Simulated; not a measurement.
# The cost of calculations on C2H7BeSi

C2H7BeSi (SMILES [BeH][SiH+]CC) has 11 atoms, and is taken here with a charge of +1 and with spin multiplicity 1. A run at the r²SCAN-D4/def2-SVP level (90 basis functions) needed 1.6 s, on 2 threads of an Arm Neoverse V1. Every run below took under ten seconds.

Neighbour distances include: Si–C 1.90 Å, Be–Si 2.23 Å, C–C 1.53 Å, Si–H 1.47 Å. Single points, run with an electronic-structure code. Hardware for each run: 2 threads of an Arm Neoverse V1.
- r²SCAN-D4 (def2-SVP, 90 functions; no search from other starts): 1.6 s; energy −384.06665 hartree
- HF (STO-3G, 31 functions): 0.12 s; energy −378.73289 hartree

No cost ratio is given, since the runs differ in settings.

The r²SCAN-D4/def2-SVP run was launched with `dft run input.yaml --threads 2 --pin off --max-ram 4350MiB --events-out events.jsonl --progress --plain --runs-dir runs`.

Each time is the wall time of a single run on a shared host, where other jobs can slow it. The program was a development build of December 2026, and later builds may differ in speed. Unless noted, its times include a search for a lower state from other starts. The results hold for the settings shown, and need not be converged.
